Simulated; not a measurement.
What PBE and HSE06 cost for MnCuAs

The system is a crystal of composition MnCuAs. A run at the HSE06 level (6 atoms, 6×6×4 k mesh) took 2.4 min, on 8 threads of an Arm Neoverse V1.

Starting cell: 6 atoms, space group P4/nmm, edges of 3.699, 3.699 and 6.408 Å, angles of 90°, 14.62 Å³ per atom. Relaxations of cell and atoms, computed with an electronic-structure code. Further output: populations. Settings: spin-polarised.

Method  Basis        k mesh   Relaxed volume (Å³/atom)  Gap (eV)  Wall time  Hardware
PBE     PAW, 420 eV  14×14×8  14.46                     none      15 min     2 threads, Arm Neoverse V2
r²SCAN  PAW, 500 eV  11×11×7  15.08                     none      6.8 min    4 threads, Intel Xeon Platinum 8259CL (Cascade Lake)

No ratio is drawn from the two times, since the runs differ in hardware and settings.

Another cell: 6 atoms, space group P4/nmm, edges of 3.684, 3.684 and 6.402 Å, angles of 90°, 14.48 Å³ per atom. Single points with forces, stress and populations, run with an electronic-structure code. Settings: plane waves to 420 eV with PAW; spin-polarised.

Method  k mesh   Gap (eV)  Pressure (GPa)  Largest force (eV/Å)  Wall time  Hardware                    Notes
PBE     10×10×6  none      0.0             0.006                 15 min     4 threads, Arm Neoverse V2  started from an earlier run; also analysis of states
HSE06   6×6×4    none      8.2             0.987                 2.4 min    8 threads, Arm Neoverse V1

No cost ratio is given, since the runs differ in hardware and settings.

The HSE06 run was launched with:
    dft run input.yaml --threads 8 --pin off --max-ram 22528MiB --backend cpu --events-out ev --progress --plain --runs-dir out

Times are wall-clock times, each measured once on a shared host, where other jobs can slow it. The program was a development build of December 2026, and later builds may differ in speed. With spin, its times can include a search for a lower state. Some runs may not have reached the lowest state. Results belong to these settings; their convergence is not shown here.
